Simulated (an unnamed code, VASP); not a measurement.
# Timings for Cs3As: PBE and r²SCAN

The system is a periodic cell of composition Cs3As. A relaxation of the atoms at the r²SCAN level (24 atoms, 4×4×3 k mesh) needed 15 min in the unnamed code, on 4 threads of an Arm Neoverse N1.

Starting cell: 24 atoms, space group P6_3cm, edges of 10.783, 10.783 and 11.147 Å, angles of 90°, 90° and 120°, 46.77 Å³ per atom. Relaxations of the atoms, computed with the unnamed code. Further output: populations and field gradients. Settings: a 4×4×3 k mesh; no spin polarisation. Each one ran with 4 threads of an Arm Neoverse N1.

| Method | Basis | Gap (eV) | Wall time | Notes |
| --- | --- | --- | --- | --- |
| PBE | PAW, 420 eV | 0.06 | 6.1 min |  |
| r²SCAN | PAW, 500 eV | 0.36 | 15 min | also fields on a grid |

No cost ratio is given, since the runs differ in settings.

The cell is the same as at the start above. Single points with forces, stress and field gradients, computed with VASP 6.6.1. Settings: no spin polarisation.

| Method | Basis | k mesh | Gap (eV) | Pressure (GPa) | Largest force (eV/Å) | Hardware |
| --- | --- | --- | --- | --- | --- | --- |
| PBE | PAW (As, Cs_sv), 400 eV | 3×3×3 | 0.06 | 0.8 | 0.056 | 1 × NVIDIA H100 + 1 MPI rank, AMD EPYC 7R13 (Zen 3) |
| r²SCAN | PAW (As, Cs_sv), 440 eV | 4×4×3 | 0.32 | 0.3 | 0.033 | 1 × NVIDIA H100 + 4 MPI ranks, AMD EPYC 7R13 (Zen 3) |

The r²SCAN (unnamed code) run was launched with `dft run input.yaml --threads 4 --pin off --max-ram 8192MiB --backend cpu --events-out ev --progress --plain --runs-dir out`.

Times are wall-clock times, each measured once on a shared host, where other jobs can slow it. The unnamed code was a development build of December 2026, and later builds may differ in speed. Gaps are read on the k mesh, which can miss the band edges. The results hold for the settings shown, and need not be converged.
